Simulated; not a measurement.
Timings for C3H9GeNSi: r²SCAN, CCSD(T) and more

C3H9GeNSi (SMILES CC#C[SiH](N)[GeH3]) has 15 atoms, and is taken here as neutral and with spin multiplicity 1. A run at the CCSD(T)/def2-SVP level (151 basis functions) finished in 35 s, on 4 threads of an Arm Neoverse V1.

Neighbour distances include: Ge–Si 2.39 Å, Si–N 1.75 Å, Si–C 1.83 Å, C–C 1.23 to 1.45 Å. Single points, run with an electronic-structure code. Each run used 4 threads of an Arm Neoverse V1.

Method   Basis                       Energy (hartree)  Correlation energy (hartree)  Wall time  Notes
MP2      def2-TZVPP (340 functions)  −2538.73166       −1.07528                      9.9 s      18 frozen orbitals
CCSD(T)  def2-SVP (151 functions)    −2538.07405       −0.98442                      35 s       18 frozen orbitals

No cost ratio is given, since the runs differ in settings.

Another geometry was used too. Neighbour distances include: Ge–Si 2.34 Å, Si–N 1.72 Å, Si–C 1.85 Å, C–C 1.21 to 1.45 Å. Single point, run with an electronic-structure code. Settings: def2-SVP (151 functions); no search from other starts. r²SCAN-D4 took 2.0 s on 4 threads of an Arm Neoverse V1. Result: energy −2540.33436 hartree.

The CCSD(T)/def2-SVP run was launched with:
    dft run input.yaml --threads 4 --pin off --max-ram 7830MiB --events-out events.jsonl --progress --plain --runs-dir runs

Times are wall-clock times, each measured once on a shared host, where other jobs can slow it. The program was a development build of December 2026, and later builds may differ in speed. Unless noted, its times include a search for a lower state from other starts. The results hold for the settings shown, and need not be converged.
